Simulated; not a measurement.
The cost of calculations on Mo3H3Se9

Mo3H3Se9 has 15 atoms, and is taken here with a charge of −1 and with spin multiplicity 1. A run at the PBE-QIDH/def2-TZVP level (570 basis functions) finished in 15 s, on one NVIDIA H100 GPU and 2 threads of an AMD EPYC 7R13 (Zen 3), building on an earlier run. Every run below took under a minute.

Neighbour distances: Mo–Mo 2.70 to 3.03 Å, Mo–Se 2.29 to 2.70 Å, Se–Se 2.38 Å, Se–H 1.49 to 1.50 Å. Single points, computed with an electronic-structure code. Settings: def2-TZVP (570 functions); no search from other starts; density fitting; core potential. Hardware for each run: one NVIDIA H100 GPU and 2 threads of an AMD EPYC 7R13 (Zen 3).

Method     Energy (hartree)  HOMO–LUMO gap (eV)  Wall time  Notes
PBE-D4     −21818.06401      0.37                8.0 s      started from an earlier run
r²SCAN-D4  −21821.16344      0.52                12 s       started from an earlier run
HF         −21803.27664      6.78                12 s       started from an earlier run
B3LYP-D4   −21821.52036      1.53                9.5 s      started from an earlier run
PBE0-D4    −21818.55007      1.85                14 s
PBE-QIDH   −21815.46631      –                   15 s       81 frozen orbitals; started from an earlier run

No ratio to PBE-D4 is drawn for the higher levels, because of different settings or a start from an earlier run.

The PBE-QIDH run was launched with:
    dft run in.yaml --threads 2 --pin off --events-out ev --progress --plain --max-ram 32768MiB --backend cuda --devices 0, --max-vram 18GiB

Each time is the wall time of a single run on a host shared with other jobs, which makes it rough. Other jobs may have used the GPU too. The program was a development build of December 2026, and later builds may differ in speed. Results belong to these settings; their convergence is not shown here.
